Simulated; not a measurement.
Timings for C8H18N2: BLYP, CCSD(T) and more

C8H18N2 (SMILES CCCCN=NCCCC) has 28 atoms, and is taken here as neutral and with spin multiplicity 1. A run at the CCSD(T)/def2-TZVPP level (562 basis functions) took 4.4 min, on one NVIDIA H100 GPU and 4 threads of an AMD EPYC 7R13 (Zen 3). Every run below took under five minutes.

Neighbour distances: N–N 1.23 Å, C–N 1.45 Å, C–C 1.52 Å, C–H 1.09 to 1.10 Å. Single points, computed with an electronic-structure code. Each run used one NVIDIA H100 GPU and 4 threads of an AMD EPYC 7R13 (Zen 3).

Method      Basis                        Energy (hartree)  Correlation energy (hartree)  HOMO–LUMO gap (eV)  Dipole (D)  Wall time  Notes
BLYP-D4     def2-TZVPP (562 functions)   −425.13937        –                             3.02                –           6.0 s
revPBE-D4   def2-TZVPP (562 functions)   −425.25314        –                             3.00                –           4.1 s
B97M-V      def2-TZVPP (562 functions)   −425.30987        –                             3.73                –           7.0 s
r²SCAN-D4   def2-TZVPP (562 functions)   −425.05927        –                             3.41                0.35        6.5 s      also forces
HSE06-D4    def2-TZVPP (562 functions)   −424.78995        –                             4.86                –           5.5 s
PBE0-D4     def2-TZVPP (562 functions)   −424.81696        –                             5.66                –           4.3 s
r²SCANh-D4  def2-TZVPP (562 functions)   −425.04249        –                             4.42                –           3.2 s
PBE-QIDH    def2-TZVPP (562 functions)   −424.74054        –                             –                   –           7.5 s      10 frozen orbitals
MP2         def2-QZVPP (1110 functions)  −424.37079        −1.90988                      –                   –           26 s       10 frozen orbitals
RPA@PBE     def2-TZVPP (562 functions)   −425.31414        −2.97214                      –                   –           18 s       10 frozen orbitals
CCSD(T)     def2-TZVPP (562 functions)   −424.40789        −1.96684                      –                   –           4.4 min    10 frozen orbitals

No ratio to BLYP-D4/def2-TZVPP is drawn for the higher levels, because of different settings or a GPU on a shared host. A busy host probably lengthened the runs of MP2/def2-QZVPP and CCSD(T)/def2-TZVPP.

The CCSD(T)/def2-TZVPP run was launched with:
    dft run in.yaml --threads 4 --pin off --events-out ev --progress --plain --max-ram 41984MiB --backend cuda --devices 0, --max-vram 37GiB

Each time is the wall time of a single run on a host shared with other jobs, which makes it rough. Other jobs may have used the GPU too. The times of the program are those of a development build of December 2026. Unless noted, its times include a search for a lower state from other starts. The results hold for the settings shown, and need not be converged.
